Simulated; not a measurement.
CH6AlClN2 at 12 levels of theory: results, times and hardware

CH6AlClN2 has 11 atoms, and is taken here as neutral and with spin multiplicity 1. A run at the CCSD(T)/def2-TZVPP level (261 basis functions) finished in 30 s, on 8 threads of an Intel Xeon 6975P-C (Granite Rapids). Every run below took under a minute.

Neighbour distances include: Al–Cl 2.10 Å, Al–N 1.76 Å, C–N 1.45 Å, N–H 1.01 Å. The geometry need not be a minimum. Single points, run with an electronic-structure code. Each run used 8 threads of an Intel Xeon 6975P-C (Granite Rapids).

Method     Basis                       Energy (hartree)  Correlation energy (hartree)  HOMO–LUMO gap (eV)  Wall time  Notes
BLYP-D4    def2-TZVPP (261 functions)  −854.03933        –                             –                   0.85 s
PBE-D4     def2-TZVPP (261 functions)  −853.57093        –                             –                   0.85 s
B97M-V     def2-TZVPP (261 functions)  −853.88847        –                             –                   2.6 s
r²SCAN-D4  def2-TZVPP (261 functions)  −853.94351        –                             –                   1.4 s
HF         STO-3G (39 functions)       −842.14375        –                             –                   0.10 s
B3LYP-D4   def2-TZVPP (261 functions)  −854.14073        –                             –                   1.8 s
PBE0-D4    def2-TZVPP (261 functions)  −853.64608        –                             6.68                1.1 s
ωB97M-V    def2-TZVPP (261 functions)  −853.98035        –                             –                   4.6 s
B2PLYP     def2-TZVPP (261 functions)  −853.71588        –                             –                   4.7 s      13 frozen orbitals
MP2        def2-QZVPP (491 functions)  −852.87676        −0.93288                      –                   7.0 s      13 frozen orbitals
RPA@PBE    def2-TZVPP (261 functions)  −853.27520        −1.41141                      –                   3.4 s      13 frozen orbitals
CCSD(T)    def2-TZVPP (261 functions)  −852.86145        −0.94536                      –                   30 s       13 frozen orbitals

With matching settings and hardware, B2PLYP/def2-TZVPP took about 1.8 times as long as B97M-V/def2-TZVPP, RPA@PBE/def2-TZVPP about 1.3 times and CCSD(T)/def2-TZVPP about 11 times. No ratio to B97M-V/def2-TZVPP is drawn for MP2/def2-QZVPP, since the runs differ in settings.

The CCSD(T)/def2-TZVPP run was launched with:
    dft run in.yaml --threads 8 --pin off --events-out ev --progress --plain --max-ram 19148MiB

Each time is the wall time of a single run on a host shared with other jobs, which makes it rough. The times of the program are those of a development build of December 2026. Unless noted, its times include a search for a lower state from other starts. Results belong to these settings; their convergence is not shown here.
